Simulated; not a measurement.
# C4H12BP at 2 levels of theory: results, times and hardware

C4H12BP (SMILES CCCCBP) has 18 atoms, and is taken here as neutral and with spin multiplicity 1. A run at the r²SCAN-D4/def2-SVP level (148 basis functions) finished in 2.8 s, on 2 threads of an Intel Xeon at 2.7 GHz. Every run below took under ten seconds.

Neighbour distances include: B–P 1.87 Å, C–C 1.52 to 1.53 Å, B–C 1.57 Å, P–H 1.38 Å. Single points, run with an electronic-structure code. Each run used 2 threads of an Intel Xeon at 2.7 GHz.
- r²SCAN-D4 (def2-SVP, 148 functions; no search from other starts): 2.8 s; energy −525.45293 hartree, HOMO–LUMO gap 4.64 eV
- HF (STO-3G, 46 functions): 0.39 s; energy −517.91885 hartree

No cost ratio is given, since the runs differ in settings.

The r²SCAN-D4/def2-SVP run was launched with `dft run input.yaml --threads 2 --pin off --max-ram 5220MiB --events-out events.jsonl --progress --plain --runs-dir runs`.

Times are wall-clock times, each measured once on a shared host, where other jobs can slow it. The program was a development build of December 2026, and later builds may differ in speed. Unless noted, its times include a search for a lower state from other starts. The results hold for the settings shown, and need not be converged.
